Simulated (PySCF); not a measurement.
# The cost of calculations on C2H8O9Si6

C2H8O9Si6 (SMILES C=C[Si]12O[SiH]3O[SiH]4O[SiH](O3)O[SiH](O[SiH](O4)O1)O2) has 25 atoms, and is taken here as neutral and with spin multiplicity 1. An NMR calculation at the PBE0/pcSseg-1 level (371 basis functions) finished in 2.0 min in PySCF, on 1 thread of an AMD EPYC 9R45 (Zen 5).

Neighbour distances include: Si–O 1.62 to 1.63 Å, Si–C 1.87 Å, C–C 1.32 Å, Si–H 1.44 Å. NMR calculations, computed with PySCF 2.14.0 (with in-house routines). Settings: density fitting. Each run used 1 thread of an AMD EPYC 9R45 (Zen 5).

| Method | Basis | Mean C shielding (ppm) | Mean H shielding (ppm) | HOMO–LUMO gap (eV) | Wall time | Notes |
| --- | --- | --- | --- | --- | --- | --- |
| B97-D | STO-3G (117 functions) | 125.0 | 29.21 | 4.97 | 38 s |  |
| PBE0 | pcSseg-1 (371 functions) | 44.2 | 26.63 | 7.66 | 2.0 min | also field gradients |

No cost ratio is given, since the runs differ in settings.

Times are wall-clock times, each measured once on a host shared with other jobs, which makes it rough. Results belong to these settings; their convergence is not shown here.
